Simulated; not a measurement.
# Timings for C2H5KOSn: HF and r²SCAN

C2H5KOSn has 10 atoms, and is taken here as neutral and with spin multiplicity 1. A run at the r²SCAN-D4/def2-SVP level (117 basis functions) needed 3.6 s, on 2 threads of an Arm Neoverse V1. Every run below took under ten seconds.

Neighbour distances include: K–Sn 3.22 Å, Sn–O 2.33 Å, K–O 2.23 Å, K–C 3.43 Å. Single points, computed with an electronic-structure code. Each run used 2 threads of an Arm Neoverse V1.

| Method | Basis | Energy (hartree) | Wall time | Notes |
| --- | --- | --- | --- | --- |
| r²SCAN-D4 | def2-SVP (117 functions) | −968.43563 | 3.6 s | no search from other starts; core potential |
| HF | STO-3G (60 functions) | −6707.89038 | 0.60 s |  |

No cost ratio is given, since the runs differ in settings.

The r²SCAN-D4/def2-SVP run was launched with `dft run input.yaml --threads 2 --pin off --max-ram 4350MiB --events-out events.jsonl --progress --plain --runs-dir runs`.

Times are wall-clock times, each measured once on a shared host, where other jobs can slow it. The times of the program are those of a development build of December 2026. Unless noted, its times include a search for a lower state from other starts. The results hold for the settings shown, and need not be converged.
